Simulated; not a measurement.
# What r²SCAN and CCSD(T) cost for CH4BFIn

CH4BFIn (SMILES C[B](F)[InH+]) has 8 atoms, and is taken here with a charge of +1 and with spin multiplicity 1. A run at the CCSD(T)/def2-SVP level (88 basis functions) took 5.7 s, on 1 thread of an Intel Xeon 6975P-C (Granite Rapids).

Neighbour distances include: In–B 2.35 Å, B–F 1.30 Å, B–C 1.53 Å, In–H 1.71 Å. Single points, computed with an electronic-structure code. Settings: core potential. Each one ran with 1 thread of an Intel Xeon 6975P-C (Granite Rapids).

| Method | Basis | Energy (hartree) | Correlation energy (hartree) | HOMO–LUMO gap (eV) | Wall time | Notes |
| --- | --- | --- | --- | --- | --- | --- |
| PBE0 | def2-TZVPD (206 functions) | −355.00909 | – | 5.26 | 6.0 s | also forces |
| MP2 | def2-TZVPP (199 functions) | −354.18643 | −0.77782 | – | 3.9 s | 7 frozen orbitals |
| CCSD(T) | def2-SVP (88 functions) | −353.72841 | −0.52305 | – | 5.7 s | 7 frozen orbitals |

No ratio to PBE0/def2-TZVPD is drawn for MP2/def2-TZVPP or CCSD(T)/def2-SVP, since the runs differ in settings.

Another geometry was used too. Neighbour distances include: In–B 2.52 Å, B–F 1.28 Å, B–C 1.53 Å, In–H 1.83 Å. Single point, run with an electronic-structure code. Settings: def2-SVP (88 functions); no search from other starts; core potential. r²SCAN-D4 took 1.1 s on 1 thread of an Intel Xeon 6975P-C (Granite Rapids). Result: energy −354.96748 hartree, HOMO–LUMO gap 3.81 eV.

The CCSD(T)/def2-SVP run was launched with `dft run input.yaml --threads 1 --pin off --max-ram 2610MiB --events-out events.jsonl --progress --plain --runs-dir runs`.

Times are wall-clock times, each measured once on a shared host, where other jobs can slow it. The program was a development build of December 2026, and later builds may differ in speed. Unless noted, its times include a search for a lower state from other starts. The results hold for the settings shown, and need not be converged.
